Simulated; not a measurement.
# What LDA and CCSD(T) cost for C3H6OSi

C3H6OSi (SMILES C=C1OC[SiH2]1) has 11 atoms, and is taken here as neutral and with spin multiplicity 1. A run at the CCSD(T)/def2-TZVPP level (250 basis functions) took 64 s, on 4 threads of an Intel Xeon Platinum 8488C (Sapphire Rapids). Every run below took under five minutes.

Neighbour distances include: Si–C 1.87 to 1.90 Å, C–O 1.38 to 1.45 Å, C–C 1.33 Å, Si–H 1.49 Å. Single points, run with an electronic-structure code. Each run used 4 threads of an Intel Xeon Platinum 8488C (Sapphire Rapids).

| Method | Basis | Energy (hartree) | Correlation energy (hartree) | HOMO–LUMO gap (eV) | Dipole (D) | Wall time | Notes |
| --- | --- | --- | --- | --- | --- | --- | --- |
| LDA | def2-TZVPP (250 functions) | −479.86952 | – | 4.28 | – | 0.90 s |  |
| revPBE-D4 | def2-TZVPP (250 functions) | −482.57568 | – | 4.37 | – | 1.3 s |  |
| B97M-V | def2-TZVPP (250 functions) | −482.57098 | – | 4.79 | – | 4.5 s |  |
| r²SCAN-D4 | def2-TZVPP (250 functions) | −482.53083 | – | 4.78 | 1.69 | 2.6 s | also forces |
| HSE06-D4 | def2-TZVPP (250 functions) | −482.30753 | – | 5.58 | – | 2.0 s |  |
| LC-ωPBE | def2-TZVPP (250 functions) | −482.44615 | – | 11.09 | – | 1.8 s |  |
| PBE0-D4 | def2-TZVPP (250 functions) | −482.32484 | – | 6.35 | – | 1.8 s |  |
| PBE-QIDH | def2-TZVPP (250 functions) | −482.19967 | – | – | – | 3.6 s | 9 frozen orbitals |
| MP2 | def2-QZVPP (478 functions) | −481.82491 | −0.89759 | – | – | 15 s | 9 frozen orbitals |
| RPA@PBE | def2-TZVPP (250 functions) | −482.23626 | −1.38854 | – | – | 3.3 s | 9 frozen orbitals |
| CCSD(T) | def2-TZVPP (250 functions) | −481.82707 | −0.91748 | – | – | 64 s | 9 frozen orbitals |

At the same numerical settings on the same kind of machine, PBE-QIDH/def2-TZVPP took about 2.8 times as long as revPBE-D4/def2-TZVPP, RPA@PBE/def2-TZVPP about 2.5 times and CCSD(T)/def2-TZVPP about 49 times. No ratio to revPBE-D4/def2-TZVPP is drawn for r²SCAN-D4/def2-TZVPP or MP2/def2-QZVPP, since the runs differ in settings.

The CCSD(T)/def2-TZVPP run was launched with `dft run in.yaml --threads 4 --pin off --events-out ev --progress --plain --max-ram 10444MiB`.

Each time is the wall time of a single run on a host shared with other jobs, which makes it rough. The times of the program are those of a development build of December 2026. Unless noted, its times include a search for a lower state from other starts. Results belong to these settings; their convergence is not shown here.
